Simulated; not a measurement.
# How long does r²SCAN take for PbI4?

The system is a crystal of composition PbI4. A run at the r²SCAN level (5 atoms, 6×6×6 k mesh) finished in 25 s, on 1 thread of an Intel Xeon 6975P-C (Granite Rapids). Every run below took under five minutes.

Cell: 5 atoms, space group P4/mmm, edges of 6.012, 6.012 and 6.445 Å, angles of 90°, 46.59 Å³ per atom. Single points with forces and stress, computed with an electronic-structure code. Settings: a 6×6×6 k mesh; no spin polarisation. Hardware for each run: 1 thread of an Intel Xeon 6975P-C (Granite Rapids).

| Method | Basis | Gap (eV) | Pressure (GPa) | Largest force (eV/Å) | Wall time | Notes |
| --- | --- | --- | --- | --- | --- | --- |
| PBE | PAW, 420 eV | none | 0.0 | 0.001 | 67 s | also bands on a path, DOS, Bader charges, populations and fields on a grid |
| r²SCAN | PAW, 500 eV | none | −0.4 | 0.014 | 25 s |  |

No ratio is drawn from the two times, since the runs differ in settings.

The r²SCAN run was launched with `dft run input.yaml --threads 1 --pin off --max-ram 2560MiB --backend cpu --events-out ev --progress --plain --runs-dir out`.

Each time is the wall time of a single run on a host shared with other jobs, which makes it rough. The program was a development build of December 2026, and later builds may differ in speed. The results hold for the settings shown, and need not be converged.
